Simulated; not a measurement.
B2H2Br2Cl2 at 11 levels of theory: results, times and hardware

B2H2Br2Cl2 (SMILES Cl[BH-]1[Br+][BH-](Cl)[Br+]1) has 8 atoms, and is taken here as neutral and with spin multiplicity 1. A run at the CCSD(T)/def2-TZVPP level (270 basis functions) finished in 5.1 min, on 8 threads of an Arm Neoverse V2. Every run below took under ten minutes.

Neighbour distances: B–Br 2.13 Å, B–Cl 1.76 Å, B–H 1.18 Å. Single points, computed with an electronic-structure code. Settings: def2-TZVPP (270 functions).

Method     Energy (hartree)  Correlation energy (hartree)  HOMO–LUMO gap (eV)  Dipole (D)  Wall time  Hardware                    Notes
LDA        −6109.13250       –                             4.69                –           1.6 s      8 threads, Arm Neoverse V2
BLYP-D4    −6119.81005       –                             4.81                –           2.0 s      8 threads, Arm Neoverse V2
B97M-V     −6118.63601       –                             5.44                –           9.0 s      8 threads, Arm Neoverse V2
r²SCAN-D4  −6119.66064       –                             5.31                0.42        4.9 s      8 threads, Arm Neoverse V2  also forces
BHLYP-D4   −6119.74398       –                             9.20                –           4.1 s      8 threads, Arm Neoverse V2
HSE06-D4   −6118.81298       –                             6.20                –           4.1 s      8 threads, Arm Neoverse V2
PBE0-D4    −6118.82342       –                             6.98                –           3.9 s      8 threads, Arm Neoverse V2
B2PLYP     −6118.69745       –                             –                   –           6.0 s      8 threads, Arm Neoverse V2  30 frozen orbitals
MP2        −6115.67319       −1.16784                      –                   –           5.5 s      4 threads, Arm Neoverse V2  30 frozen orbitals
RPA@PBE    −6116.25317       −1.82497                      –                   –           4.7 s      8 threads, Arm Neoverse V2  30 frozen orbitals
CCSD(T)    −6115.76700       −1.26165                      –                   –           5.1 min    8 threads, Arm Neoverse V2  30 frozen orbitals

With matching settings and hardware, B2PLYP took about 3.7 times as long as LDA, RPA@PBE about 2.9 times and CCSD(T) about 190 times. No ratio to LDA is drawn for r²SCAN-D4 or MP2, since the runs differ in hardware or settings. MP2 gives 93 % of the correlation energy of CCSD(T).

The CCSD(T) run was launched with:
    dft run in.yaml --threads 8 --pin off --events-out ev --progress --plain --max-ram 18278MiB

Times are wall-clock times, each measured once on a shared host, where other jobs can slow it. The program was a development build of December 2026, and later builds may differ in speed. Unless noted, its times include a search for a lower state from other starts. Results belong to these settings; their convergence is not shown here.
